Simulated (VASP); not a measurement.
# Cr3Ir: results and run times by method

The system is a crystal of composition Cr3Ir. A run at the r²SCAN level (8 atoms, 6×6×6 k mesh) finished in 8.6 min in VASP, with 1 MPI rank on an AMD EPYC 7R13 (Zen 3). Every run below took under ten minutes.

Cell: 8 atoms, space group Pm-3n, edges of 4.668 Å, angles of 90°, 12.71 Å³ per atom. Single point with populations, computed with VASP 6.6.1. Settings: plane waves to 500 eV with PAW (Cr_pv, Ir); a 4×4×4 k mesh; spin-polarised. PBE took 2.9 min with 1 MPI rank on an AMD EPYC 7R13 (Zen 3). Result: no gap, pressure −3.7 GPa.

Another cell: 8 atoms, space group Pm-3n, edges of 4.641 Å, angles of 90°, 12.50 Å³ per atom. Single point, computed with VASP 6.6.1. Settings: plane waves to 550 eV with PAW (Cr_pv, Ir); a 6×6×6 k mesh; no spin polarisation. r²SCAN took 8.6 min with 1 MPI rank on an AMD EPYC 7R13 (Zen 3). Result: no gap, pressure −4.7 GPa.

The time of r²SCAN includes a first step with PBE, which took 1.9 min. A busy host probably lengthened the run of r²SCAN.

Each step of the r²SCAN run was launched with `mpirun -np 1 vasp_std > vasp.out`.

Times are wall-clock times, each measured once on a shared host, where other jobs can slow it. Some runs may not have reached the lowest state. The results hold for the settings shown, and need not be converged.
